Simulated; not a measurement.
How long does CCSDT(Q) take for HfGe?

HfGe has 2 atoms, and is taken here as neutral and with spin multiplicity 5, which need not be its ground state. A run at the CCSDT(Q)/def2-SVP level (64 basis functions) needed 74 s, on 1 thread of an Intel Xeon 6975P-C (Granite Rapids).

Neighbour distances: Hf–Ge 2.46 Å. Single points, computed with an electronic-structure code. Settings: core potential.

Method    Basis                       Energy (hartree)  Correlation energy (hartree)  Wall time  Hardware                                            Notes
PBE       def2-SVP (64 functions)     −2124.30406       –                             14 s       1 thread, Intel Xeon 6975P-C (Granite Rapids)       unrestricted
r²SCAN    def2-SVP (64 functions)     −2124.60765       –                             30 s       1 thread, Intel Xeon 6975P-C (Granite Rapids)       unrestricted
HF        def2-SVP (64 functions)     −2122.45832       –                             4.4 s      1 thread, Intel Xeon 6975P-C (Granite Rapids)       unrestricted
HSE06     def2-SVP (64 functions)     −2124.31838       –                             4.6 s      1 thread, Intel Xeon 6975P-C (Granite Rapids)       unrestricted
PBE0      def2-SVP (64 functions)     −2124.31754       –                             4.0 s      1 thread, Intel Xeon 6975P-C (Granite Rapids)       unrestricted
ωB97M-V   def2-SVP (64 functions)     −2124.39081       –                             18 s       1 thread, Intel Xeon 6975P-C (Granite Rapids)       unrestricted
B2PLYP    def2-SVP (64 functions)     −2123.99419       –                             5.5 s      1 thread, Intel Xeon 6975P-C (Granite Rapids)       18 frozen orbitals; unrestricted
MP2       def2-SVP (64 functions)     −2122.55386       −0.09554                      14 s       1 thread, Intel Xeon 6975P-C (Granite Rapids)       18 frozen orbitals; unrestricted; also forces
RPA@PBE   def2-SVP (64 functions)     −2122.66076       −0.24490                      20 s       1 thread, Intel Xeon 6975P-C (Granite Rapids)       18 frozen orbitals; unrestricted
CCSD(T)   def2-SVP (64 functions)     −2122.58996       −0.13164                      43 s       1 thread, Intel Xeon 6975P-C (Granite Rapids)       18 frozen orbitals; unrestricted
CCSD(T)   def2-TZVPP (104 functions)  −2122.89212       −0.17504                      32 s       1 × NVIDIA H100 + 2 threads, AMD EPYC 7R13 (Zen 3)  18 frozen orbitals; restricted open-shell
CCSDT(Q)  def2-SVP (64 functions)     −2122.59278       −0.13445                      74 s       1 thread, Intel Xeon 6975P-C (Granite Rapids)       18 frozen orbitals; unrestricted

No ratio to PBE/def2-SVP is drawn for the higher levels, because of different hardware or settings or searches for a lower state. ⟨S²⟩ of the unrestricted determinant reaches 6.42, against 6.00 for a pure spin state. CCSDT(Q)/def2-SVP lies 2.82 millihartree below CCSD(T)/def2-SVP. The T1 diagnostic reaches 0.088, so coupled cluster is less dependable here than usual.

The CCSDT(Q)/def2-SVP run was launched with:
    dft run in.yaml --threads 1 --pin off --events-out ev --progress --plain --max-ram 2393MiB

Each time is the wall time of a single run on a shared host, where other jobs can slow it. Other jobs may have used the GPU too. The program was a development build of December 2026, and later builds may differ in speed. Unless noted, its times include a search for a lower state from other starts. The results hold for the settings shown, and need not be converged.
